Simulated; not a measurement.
The cost of calculations on Ga32As31N

The system is a periodic cell of composition Ga32As31N. A run at the HSE06 level (64 atoms, 1×1×1 k mesh) took 77 s, on one NVIDIA GB300 GPU and 8 threads of an Arm Neoverse V2. Every run below took under five minutes.

Cell: 64 atoms, space group P-43m, edges of 11.261 Å, angles of 90°, 22.31 Å³ per atom. Single point with forces, populations and analysis of states, run with an electronic-structure code. Settings: plane waves to 420 eV with PAW; a 1×1×1 k mesh; no spin polarisation. HSE06 took 77 s on one NVIDIA GB300 GPU and 8 threads of an Arm Neoverse V2. Result: gap 0.95 eV, largest force 0.028 eV/Å.

Starting cell: 64 atoms, space group P1, edges of 11.250 Å, angles of 90°, 22.25 Å³ per atom. Relaxation of the atoms and part of the cell, computed with an electronic-structure code. Further output: populations. Settings: plane waves to 420 eV with PAW; a 1×1×1 shifted k mesh; no spin polarisation. PBEsol took 16 s on one NVIDIA GB300 GPU and 8 threads of an Arm Neoverse V2. Result: relaxed volume 22.31 Å³/atom, gap 1.09 eV.

Each time is the wall time of a single run on a host shared with other jobs, which makes it rough. Other jobs may have used the GPU too. The program was a development build of December 2026, and later builds may differ in speed. Gaps are read on the k mesh, which can miss the band edges. Results belong to these settings; their convergence is not shown here.
